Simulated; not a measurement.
# How long does CCSD(T) take for CH6NPSi?

CH6NPSi (SMILES P[SiH]1CN1) has 10 atoms, and is taken here as neutral and with spin multiplicity 1. A run at the CCSD(T)/def2-TZVPP level (230 basis functions) finished in 2.0 min, on 2 threads of an Arm Neoverse V1.

Neighbour distances include: Si–P 2.24 Å, Si–N 1.72 Å, Si–C 1.83 Å, C–N 1.50 Å. Single points, run with an electronic-structure code.

| Method | Basis | Energy (hartree) | Correlation energy (hartree) | HOMO–LUMO gap (eV) | Dipole (D) | Wall time | Hardware | Notes |
| --- | --- | --- | --- | --- | --- | --- | --- | --- |
| LDA | def2-TZVPP (230 functions) | −724.08238 | – | 4.56 | – | 1.8 s | 2 threads, Arm Neoverse V1 |  |
| revPBE-D4 | def2-TZVPP (230 functions) | −727.21437 | – | 4.61 | – | 2.8 s | 2 threads, Arm Neoverse V1 |  |
| B97M-V | def2-TZVPP (230 functions) | −727.17426 | – | 5.04 | – | 14 s | 2 threads, Arm Neoverse V1 |  |
| r²SCAN-D4 | def2-TZVPP (230 functions) | −727.23550 | – | 5.06 | 1.01 | 7.5 s | 2 threads, Arm Neoverse V1 | also forces |
| HF | cc-pVDZ (94 functions) | −725.43803 | – | 13.20 | – | 4.2 s | 1 thread, Intel Xeon Platinum 8488C (Sapphire Rapids) |  |
| HSE06-D4 | def2-TZVPP (230 functions) | −726.96518 | – | 5.90 | – | 4.8 s | 2 threads, Arm Neoverse V1 |  |
| PBE0-D4 | def2-TZVPP (230 functions) | −726.98458 | – | 6.67 | – | 4.2 s | 2 threads, Arm Neoverse V1 |  |
| r²SCANh-D4 | def2-TZVPP (230 functions) | −727.22699 | – | 5.83 | – | 8.0 s | 2 threads, Arm Neoverse V1 |  |
| B2PLYP | def2-TZVPP (230 functions) | −727.01110 | – | – | – | 7.5 s | 2 threads, Arm Neoverse V1 | 12 frozen orbitals |
| MP2 | def2-QZVPP (434 functions) | −726.23016 | −0.70328 | – | – | 29 s | 2 threads, Arm Neoverse V1 | 12 frozen orbitals |
| RPA@PBE | def2-TZVPP (230 functions) | −726.57698 | −1.12563 | – | – | 7.5 s | 2 threads, Arm Neoverse V1 | 12 frozen orbitals |
| CCSD(T) | def2-TZVPP (230 functions) | −726.23750 | −0.73419 | – | – | 2.0 min | 2 threads, Arm Neoverse V1 | 12 frozen orbitals |

On like hardware and at like settings, B2PLYP/def2-TZVPP took about 4.3 times as long as LDA/def2-TZVPP, RPA@PBE/def2-TZVPP about 4.3 times and CCSD(T)/def2-TZVPP about 67 times. No ratio to LDA/def2-TZVPP is drawn for r²SCAN-D4/def2-TZVPP or MP2/def2-QZVPP, since the runs differ in settings.

The CCSD(T)/def2-TZVPP run was launched with `dft run in.yaml --threads 2 --pin off --events-out ev --progress --plain --max-ram 4352MiB`.

Each time is the wall time of a single run on a shared host, where other jobs can slow it. The times of the program are those of a development build of December 2026. Unless noted, its times include a search for a lower state from other starts. Results belong to these settings; their convergence is not shown here.
